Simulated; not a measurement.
Timings for VH: PBE and r²SCAN

The system is a crystal of composition VH. A relaxation of cell and atoms at the r²SCAN level (2 atoms, 16×16×16 k mesh) took 3.9 s, on 1 thread of an AMD EPYC 9R45 (Zen 5). Every run below took under a minute.

Starting cell: 2 atoms, space group Fm-3m, edges of 2.777 Å, angles of 60°, 7.57 Å³ per atom. Relaxations of cell and atoms, run with an electronic-structure code. Settings: no spin polarisation.

Method  Basis        k mesh    Relaxed volume (Å³/atom)  Gap (eV)  Wall time  Hardware
PBE     PAW, 420 eV  24×24×24  7.67                      none      19 s       1 thread, AMD EPYC 7R43 (Zen 3)
r²SCAN  PAW, 500 eV  16×16×16  7.55                      none      3.9 s      1 thread, AMD EPYC 9R45 (Zen 5)

No cost ratio is given, since the runs differ in hardware and settings.

The r²SCAN run was launched with:
    dft run input.yaml --threads 1 --pin off --max-ram 3072MiB --backend cpu --events-out ev --progress --plain --runs-dir out

Times are wall-clock times, each measured once on a shared host, where other jobs can slow it. The times of the program are those of a development build of December 2026. The results hold for the settings shown, and need not be converged.
